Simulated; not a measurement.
The cost of calculations on Na3

Na3 has 3 atoms, and is taken here with a charge of +1 and with spin multiplicity 1. A run at the CCSD(T)/def2-TZVPP level (96 basis functions) took 1.4 s, on 4 threads of an Intel Xeon Platinum 8581C (Emerald Rapids), building on an earlier run. Every run below took under ten seconds.

Neighbour distances: Na–Na 3.45 Å. Single points, computed with an electronic-structure code. Each one ran with 4 threads of an Intel Xeon Platinum 8581C (Emerald Rapids).

Method     Basis                      Energy (hartree)  Correlation energy (hartree)  HOMO–LUMO gap (eV)  Wall time  Notes
PBE        def2-TZVP (96 functions)   −486.37352        –                             1.90                0.45 s     no search from other starts; started from an earlier run
revPBE     def2-TZVP (96 functions)   −486.60209        –                             1.90                0.45 s     no search from other starts; started from an earlier run
r²SCAN     def2-TZVP (96 functions)   −486.62327        –                             2.15                1.0 s      no search from other starts; started from an earlier run; also forces
HF         STO-3G (27 functions)      −479.17726        –                             7.16                0.10 s     no search from other starts
CAM-B3LYP  def2-TZVP (96 functions)   −486.68734        –                             4.45                0.85 s     no search from other starts; started from an earlier run
LC-ωPBE    def2-TZVP (96 functions)   −486.51201        –                             6.00                0.60 s     no search from other starts; started from an earlier run
PBE0       def2-TZVP (96 functions)   −486.41700        –                             2.95                0.65 s     started from an earlier run
B2PLYP     def2-TZVP (96 functions)   −486.51253        –                             –                   0.85 s     3 frozen orbitals; no search from other starts; started from an earlier run
MP2        def2-TZVP (96 functions)   −485.93559        −0.50909                      –                   0.35 s     3 frozen orbitals; no search from other starts; started from an earlier run
RPA@PBE    def2-TZVP (96 functions)   −486.19167        −0.77685                      –                   0.80 s     3 frozen orbitals; no search from other starts; started from an earlier run
CCSD(T)    def2-TZVPP (96 functions)  −485.96520        −0.53870                      –                   1.4 s      3 frozen orbitals; no search from other starts; started from an earlier run

No ratio to PBE/def2-TZVP is drawn for the higher levels, because of different settings or a start from an earlier run.

The CCSD(T)/def2-TZVPP run was launched with:
    dft run in.yaml --threads 4 --pin off --events-out ev --progress --plain --max-ram 3916MiB

Each time is the wall time of a single run on a host shared with other jobs, which makes it rough. The program was a development build of December 2026, and later builds may differ in speed. Unless noted, its times include a search for a lower state from other starts. The results hold for the settings shown, and need not be converged.
